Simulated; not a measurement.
# AlSiNH6O: results and run times by method

AlSiNH6O has 10 atoms, and is taken here with a charge of +1 and with spin multiplicity 2. A run at the B3LYP/def2-SVP level (94 basis functions) needed 6.0 s, on 1 thread of an Arm Neoverse V1. Every run below took under ten seconds.

Neighbour distances include: Si–O 1.63 Å, Si–N 1.83 Å, Al–N 1.92 Å, Si–H 1.49 Å. Single points, run with an electronic-structure code. Settings: def2-SVP (94 functions); unrestricted. Hardware for each run: 1 thread of an Arm Neoverse V1.

| Method | Energy (hartree) | Wall time |
| --- | --- | --- |
| PBE | −664.54189 | 6.6 s |
| B3LYP | −665.03341 | 6.0 s |

No ratio is drawn from the two times, because of searches for a lower state.

The B3LYP run was launched with `dft run run.yaml --threads 1 --pin off --max-ram 3480MiB --events-out events.jsonl --progress --plain --runs-dir runs`.

Times are wall-clock times, each measured once on a host shared with other jobs, which makes it rough. The times of the program are those of a development build of December 2026. Unless noted, its times include a search for a lower state from other starts. Results belong to these settings; their convergence is not shown here.
